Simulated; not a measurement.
# Timings for Al3H: PBE, PBE0 and more

Al3H has 4 atoms, and is taken here with a charge of −1 and with spin multiplicity 2. A run at the PBE0-D4/def2-TZVPD level (138 basis functions) finished in 6.5 s, on 4 threads of an Intel Xeon 6975P-C (Granite Rapids).

Neighbour distances: Al–Al 2.41 to 2.56 Å, Al–H 1.61 Å. Single points, run with an electronic-structure code. Settings: def2-TZVPD (138 functions); unrestricted. Each run used 4 threads of an Intel Xeon 6975P-C (Granite Rapids).
- PBE-D4 (no search from other starts; started from an earlier run): 1.1 s; energy −727.50209 hartree
- r²SCAN-D4 (no search from other starts; started from an earlier run): 4.5 s; energy −727.81664 hartree
- PBE0-D4: 6.5 s; energy −727.56001 hartree

No ratio to PBE-D4 is drawn for r²SCAN-D4 or PBE0-D4, because of different settings or a start from an earlier run. The highest filled level lies above zero in at least one run, where the extra charge is then held only by the finite basis.

The PBE0-D4 run was launched with `dft run in.yaml --threads 4 --pin off --events-out ev --progress --plain --max-ram 3916MiB`.

Each time is the wall time of a single run on a shared host, where other jobs can slow it. The program was a development build of December 2026, and later builds may differ in speed. Unless noted, its times include a search for a lower state from other starts. The results hold for the settings shown, and need not be converged.
